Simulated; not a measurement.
# What PBE and r²SCAN cost for Ta2ReRu

The system is a crystal of composition Ta2ReRu. A relaxation of cell and atoms at the r²SCAN level (4 atoms, 12×12×12 k mesh) took 62 s, on 1 thread of an Intel Xeon Platinum 8488C (Sapphire Rapids). Every run below took under five minutes.

Starting cell: 4 atoms, space group Fm-3m, edges of 4.510 Å, angles of 60°, 16.21 Å³ per atom. Relaxations of cell and atoms, computed with an electronic-structure code. Settings: a 12×12×12 k mesh; no spin polarisation.

| Method | Basis | Relaxed volume (Å³/atom) | Gap (eV) | Wall time | Hardware |
| --- | --- | --- | --- | --- | --- |
| PBE | PAW, 420 eV | 16.20 | none | 39 s | 1 thread, Arm Neoverse V1 |
| r²SCAN | PAW, 500 eV | 15.94 | none | 62 s | 1 thread, Intel Xeon Platinum 8488C (Sapphire Rapids) |

No cost ratio is given, since the runs differ in hardware and settings.

The r²SCAN run was launched with `dft run input.yaml --threads 1 --pin off --max-ram 2560MiB --backend cpu --events-out ev --progress --plain --runs-dir out`.

Times are wall-clock times, each measured once on a host shared with other jobs, which makes it rough. The program was a development build of December 2026, and later builds may differ in speed. The results hold for the settings shown, and need not be converged.
